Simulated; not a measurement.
The cost of calculations on BHTeF

BHTeF has 4 atoms, and is taken here as neutral and with spin multiplicity 2. A run at the CCSD(T)/def2-TZVPP level (126 basis functions) finished in 33 s, on 2 threads of an Arm Neoverse V1. Every run below took under a minute.

Neighbour distances: B–Te 2.15 Å, B–F 1.30 Å, Te–H 1.67 Å. Single points, computed with an electronic-structure code. Settings: def2-TZVPP (126 functions); unrestricted; core potential. Each one ran with 2 threads of an Arm Neoverse V1.

Method     Energy (hartree)  Correlation energy (hartree)  Wall time  Notes
PBE-D4     −393.22214        –                             2.0 s
r²SCAN-D4  −393.41154        –                             4.9 s
B3LYP-D4   −393.45903        –                             2.8 s
PBE0-D4    −393.24257        –                             2.9 s
ωB97M-V    −393.29061        –                             12 s
CCSD(T)    −392.56037        −0.79556                      33 s       6 frozen orbitals

No ratio to PBE-D4 is drawn for the higher levels, because of different settings or searches for a lower state.

The CCSD(T) run was launched with:
    dft run in.yaml --threads 2 --pin off --events-out ev --progress --plain --max-ram 4352MiB

Each time is the wall time of a single run on a shared host, where other jobs can slow it. The program was a development build of December 2026, and later builds may differ in speed. Unless noted, its times include a search for a lower state from other starts. The results hold for the settings shown, and need not be converged.
